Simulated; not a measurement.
What HF and r²SCAN cost for InNO2

InNO2 (SMILES O=N[O][In]) has 4 atoms, and is taken here as neutral and with spin multiplicity 3, which need not be its ground state. A run at the r²SCAN-D4/def2-SVP level (68 basis functions) finished in 11 s, on 1 thread of an AMD EPYC (Zen 3). Every run below took under a minute.

Neighbour distances: In–O 2.18 Å, N–O 1.27 to 1.29 Å. Single points, run with an electronic-structure code. Settings: unrestricted. Hardware for each run: 1 thread of an AMD EPYC (Zen 3).

Method     Basis                    Energy (hartree)  Wall time  Notes
r²SCAN-D4  def2-SVP (68 functions)  −395.03975        11 s       no search from other starts; core potential
HF         STO-3G (42 functions)    −5884.19201       15 s

No cost ratio is given, since the runs differ in settings. A busy host probably lengthened the run of HF/STO-3G.

The r²SCAN-D4/def2-SVP run was launched with:
    dft run input.yaml --threads 1 --pin off --max-ram 2610MiB --events-out events.jsonl --progress --plain --runs-dir runs

Times are wall-clock times, each measured once on a shared host, where other jobs can slow it. The times of the program are those of a development build of December 2026. Unless noted, its times include a search for a lower state from other starts. Results belong to these settings; their convergence is not shown here.
